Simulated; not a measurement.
# Timings for CaO2: PBE, PBE0 and more

CaO2 has 3 atoms, and is taken here as neutral and with spin multiplicity 3, which need not be its ground state. A run at the PBE0-D4/def2-TZVPD level (116 basis functions) needed 8.0 s, on 4 threads of an Arm Neoverse V1. Every run below took under a minute.

Neighbour distances: Ca–O 1.98 Å. Single points, computed with an electronic-structure code. Settings: def2-TZVPD (116 functions); unrestricted; no search from other starts. Each run used 4 threads of an Arm Neoverse V1.

| Method | Energy (hartree) | Wall time | Notes |
| --- | --- | --- | --- |
| PBE-D4 | −827.64014 | 4.5 s | started from an earlier run |
| r²SCAN-D4 | −827.90422 | 18 s | started from an earlier run |
| PBE0-D4 | −827.66850 | 8.0 s |  |

No ratio to PBE-D4 is drawn for r²SCAN-D4 or PBE0-D4, because of different settings or a start from an earlier run.

The PBE0-D4 run was launched with `dft run in.yaml --threads 4 --pin off --events-out ev --progress --plain --max-ram 3916MiB`.

Times are wall-clock times, each measured once on a shared host, where other jobs can slow it. The program was a development build of December 2026, and later builds may differ in speed. The results hold for the settings shown, and need not be converged.
